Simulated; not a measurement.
# What HF and r²SCAN cost for C2H2LiP

C2H2LiP has 6 atoms, and is taken here as neutral and with spin multiplicity 1. A run at the r²SCAN-D4/def2-SVP level (65 basis functions) needed 1.1 s, on 2 threads of an Arm Neoverse V1.

Neighbour distances: C–P 1.57 Å, C–C 1.40 Å, Li–C 2.00 to 2.19 Å, C–H 1.09 Å. Single points, computed with an electronic-structure code. Each one ran with 2 threads of an Arm Neoverse V1.
- r²SCAN-D4 (def2-SVP, 65 functions; no search from other starts): 1.1 s; energy −425.99868 hartree
- HF (STO-3G, 26 functions): 0.10 s; energy −420.12474 hartree

No cost ratio is given, since the runs differ in settings.

The r²SCAN-D4/def2-SVP run was launched with `dft run input.yaml --threads 2 --pin off --max-ram 4350MiB --events-out events.jsonl --progress --plain --runs-dir runs`.

Each time is the wall time of a single run on a shared host, where other jobs can slow it. The program was a development build of December 2026, and later builds may differ in speed. Unless noted, its times include a search for a lower state from other starts. Results belong to these settings; their convergence is not shown here.
